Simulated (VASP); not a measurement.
# What PBE and MS2 cost for ScPb3

The system is a periodic cell of composition ScPb3. A run at the MS2 level (4 atoms, 6×6×6 k mesh) finished in 5.5 min in VASP, with 1 MPI rank on an Intel Xeon 6975P-C (Granite Rapids). Every run below took under ten minutes.

Cell: 4 atoms, edges of 4.828 Å, angles of 90.1°, 28.14 Å³ per atom. Single points with forces and stress, run with VASP 6.6.1. Settings: a 6×6×6 k mesh; no spin polarisation. Hardware for each run: 1 MPI rank on an Intel Xeon 6975P-C (Granite Rapids).
- PBE (plane waves to 520 eV with PAW (Pb_d, Sc_sv)): 53 s; no gap, pressure −0.1 GPa
- MS2 (plane waves to 600 eV with PAW (Pb_d_GW, Sc_sv_GW); also fields on a grid): 5.5 min; no gap, pressure −3.3 GPa

No ratio is drawn from the two times, since the runs differ in settings.

The MS2 run was launched with `mpirun -np 1 vasp_std > vasp.out`.

Each time is the wall time of a single run on a shared host, where other jobs can slow it. The results hold for the settings shown, and need not be converged.
